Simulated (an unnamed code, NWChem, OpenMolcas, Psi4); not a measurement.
# Timings for Si2NH5F: PBE, CCSD(T) and more

Si2NH5F has 9 atoms, and is taken here with a charge of +1 and with spin multiplicity 1. A run at the CCSD(T)/def2-SVP level (89 basis functions) needed 7.8 s in the unnamed code, on 1 thread of an Arm Neoverse V1.

Neighbour distances: Si–F 1.60 Å, Si–N 1.65 to 1.82 Å, Si–H 1.47 to 1.48 Å, N–H 1.03 Å. Single points, run with the unnamed code. Settings: def2-SVP (89 functions). Each one ran with 1 thread of an Arm Neoverse V1.

| Method | Energy (hartree) | Correlation energy (hartree) | Wall time | Notes |
| --- | --- | --- | --- | --- |
| PBE | −735.61113 | – | 2.1 s |  |
| SVWN5 | −732.65202 | – | 1.3 s |  |
| r²SCAN | −735.95403 | – | 5.4 s |  |
| HF | −734.19367 | – | 1.2 s |  |
| B3LYP | −736.12492 | – | 3.3 s |  |
| PBE0-D4 | −735.67930 | – | 2.9 s |  |
| ωB97M-V | −735.98872 | – | 14 s |  |
| B2PLYP | −735.70210 | – | 5.1 s | 12 frozen orbitals |
| MP2 | −734.72490 | −0.53123 | 1.6 s | 12 frozen orbitals |
| RPA@PBE | −735.03213 | −0.88438 | 5.4 s | 12 frozen orbitals |
| CCSD(T) | −734.77857 | −0.58491 | 7.8 s | 12 frozen orbitals |

On like hardware and at like settings, B2PLYP took about 4.0 times as long as SVWN5, MP2 about 1.2 times and RPA@PBE about 4.2 times. No ratio to SVWN5 is drawn for CCSD(T), since the runs differ in settings. MP2 gives 91 % of the correlation energy of CCSD(T).

Another geometry was used too. Neighbour distances: Si–F 1.60 Å, Si–N 1.71 to 1.74 Å, Si–H 1.48 to 1.49 Å, N–H 1.01 Å. Single points, computed with Psi4 1.11. Settings: 6-31G* (74 functions).

| Method | Energy (hartree) | Correlation energy (hartree) | HOMO–LUMO gap (eV) | Hardware | Notes |
| --- | --- | --- | --- | --- | --- |
| PBE | −735.83298 | – | 1.74 | 1 thread, Intel Xeon 6975P-C (Granite Rapids) |  |
| r²SCAN | −736.17567 | – | 2.13 | 1 thread, Intel Xeon 6975P-C (Granite Rapids) | also forces |
| HF | −734.41306 | – | 10.50 | 1 thread, Intel Xeon Platinum 8259CL (Cascade Lake) |  |
| B3LYP | −736.34531 | – | 3.48 | 1 thread, Intel Xeon 6975P-C (Granite Rapids) | also forces |
| B2PLYP | −735.90955 | – | – | 1 thread, Intel Xeon Platinum 8223CL (Skylake/Cascade Lake) | 12 frozen orbitals; density fitting for correlation |
| MP2 | −734.89861 | −0.48555 | – | 1 thread, Intel Xeon Platinum 8259CL (Cascade Lake) | 12 frozen orbitals |
| MP3 | −734.91892 | −0.50586 | – | 1 thread, Intel Xeon Platinum 8223CL (Skylake/Cascade Lake) | 12 frozen orbitals |
| CCSD(T) | −734.94815 | −0.53508 | – | 1 thread, Intel Xeon Platinum 8259CL (Cascade Lake) | 12 frozen orbitals |

MP2 gives 91 % of the correlation energy of CCSD(T).

The geometry is the same as just above. Single points, run with OpenMolcas 26.06. Settings: 6-31G* (74 functions). Each run used 1 thread of an AMD EPYC 7R43 (Zen 3).

| Method | Energy (hartree) | Correlation energy (hartree) | HOMO–LUMO gap (eV) | Notes |
| --- | --- | --- | --- | --- |
| PBE | −735.83298 | – | 1.74 |  |
| r²SCAN | −736.17569 | – | 2.13 |  |
| HF | −734.41306 | – | 10.50 |  |
| B3LYP | −736.34531 | – | 3.48 |  |
| B2PLYP | −735.90946 | – | – | 12 frozen orbitals |
| MP2 | −734.89861 | −0.48555 | – | 12 frozen orbitals |
| CCSD(T) | −734.94815 | −0.53508 | – | 12 frozen orbitals |

MP2 gives 91 % of the correlation energy of CCSD(T).

The geometry is the same as just above. Single points, run with NWChem 7.3.0. Settings: 6-31G* (74 functions). Hardware for each run: 1 thread of an Intel Xeon Platinum 8488C (Sapphire Rapids).

| Method | Energy (hartree) | Correlation energy (hartree) | HOMO–LUMO gap (eV) | Notes |
| --- | --- | --- | --- | --- |
| SVWN5 | −732.86950 | – | – |  |
| HF | −734.41306 | – | – |  |
| PBE0 | −735.89538 | – | 3.89 |  |
| MP2 | −734.89861 | −0.48555 | – | 12 frozen orbitals |
| CCSD(T) | −734.94815 | −0.53508 | – | 12 frozen orbitals |

MP2 gives 91 % of the correlation energy of CCSD(T).

The CCSD(T)/def2-SVP run was launched with `dft run in.yaml --threads 1 --pin off --max-ram 3480MiB --events-out events.jsonl --progress --plain --runs-dir runs`.

Each time is the wall time of a single run on a shared host, where other jobs can slow it. The times of the unnamed code are those of a development build of December 2026. Unless noted, its times include a search for a lower state from other starts. The results hold for the settings shown, and need not be converged.
